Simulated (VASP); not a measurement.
# CuF: results and run times by method

The system is a crystal of composition CuF. A run at the HSE06 level (2 atoms, 6×6×6 k mesh) finished in 44 min in VASP, with 1 MPI rank on an Intel Xeon.

Cell: 2 atoms, space group I-4m2, edges of 3.291, 3.291 and 3.520 Å, angles of 57.7°, 57.7° and 64.7°, 13.34 Å³ per atom. Single points with forces and stress, computed with VASP 6.6.1. Settings: no spin polarisation. Each run used 1 MPI rank on an Intel Xeon.

| Method | Basis | k mesh | Gap (eV) | Pressure (GPa) | Wall time |
| --- | --- | --- | --- | --- | --- |
| PBE | PAW (Cu, F), 600 eV | 10×10×10 | 0.05 | 5.5 | 33 s |
| r²SCAN | PAW (Cu, F), 660 eV | 10×10×10 | 0.05 | 1.1 | 2.6 min |
| HSE06 | PAW (Cu, F), 520 eV | 6×6×6 | 0.24 | 5.0 | 44 min |

No ratio to PBE is drawn for r²SCAN or HSE06, since the runs differ in settings. The times of r²SCAN and HSE06 include a first step with PBE, which took 44 s and 6.5 s.

Each step of the HSE06 run was launched with `mpirun -np 1 vasp_std > vasp.out`.

Each time is the wall time of a single run on a shared host, where other jobs can slow it. Gaps are read on the k mesh, which can miss the band edges. Results belong to these settings; their convergence is not shown here.
